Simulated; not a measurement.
# C26H27Cl3: results and run times by method

C26H27Cl3 (SMILES CCC(CC(CC(C)c1ccc(Cl)cc1)c1ccc(Cl)cc1)c1ccc(Cl)cc1) has 56 atoms, and is taken here as neutral and with spin multiplicity 1. A run at the RPA@PBE/def2-SVP level (553 basis functions) finished in 16 s, on one NVIDIA H100 GPU and 2 threads of an AMD EPYC 7R13 (Zen 3), building on an earlier run.

Neighbour distances: C–Cl 1.74 Å, C–C 1.40 to 1.54 Å, C–H 1.09 to 1.11 Å. Single points, run with an electronic-structure code. Settings: no search from other starts. Hardware for each run: one NVIDIA H100 GPU and 2 threads of an AMD EPYC 7R13 (Zen 3).

| Method | Basis | Energy (hartree) | Correlation energy (hartree) | HOMO–LUMO gap (eV) | Dipole (D) | Wall time | Notes |
| --- | --- | --- | --- | --- | --- | --- | --- |
| PBE-D4 | def2-TZVP (1079 functions) | −2386.22959 | – | 4.16 | – | 10 s | density fitting; started from an earlier run |
| r²SCAN-D4 | def2-SVP (553 functions) | −2385.84278 | – | 4.53 | 2.15 | 11 s | density fitting; started from an earlier run; also forces |
| HF | STO-3G (184 functions) | −2352.02485 | – | 13.81 | – | 5.5 s |  |
| PBE0-D4 | def2-TZVP (1079 functions) | −2386.44945 | – | 6.03 | – | 15 s | density fitting; started from an earlier run |
| ωB97M-V | def2-SVP (553 functions) | −2386.00714 | – | 10.19 | – | 13 s | density fitting; started from an earlier run |
| MP2 | def2-SVP (553 functions) | −2381.53686 | −3.90183 | – | – | 12 s | 41 frozen orbitals; started from an earlier run |
| RPA@PBE | def2-SVP (553 functions) | −2383.57643 | −6.14160 | – | – | 16 s | 41 frozen orbitals; started from an earlier run |

No ratio to PBE-D4/def2-TZVP is drawn for the higher levels, because of different settings or a start from an earlier run.

The RPA@PBE/def2-SVP run was launched with `dft run in.yaml --threads 2 --pin off --events-out ev --progress --plain --max-ram 32768MiB --backend cuda --devices 0, --max-vram 18GiB`.

Times are wall-clock times, each measured once on a host shared with other jobs, which makes it rough. Other jobs may have used the GPU too. The times of the program are those of a development build of December 2026. The results hold for the settings shown, and need not be converged.
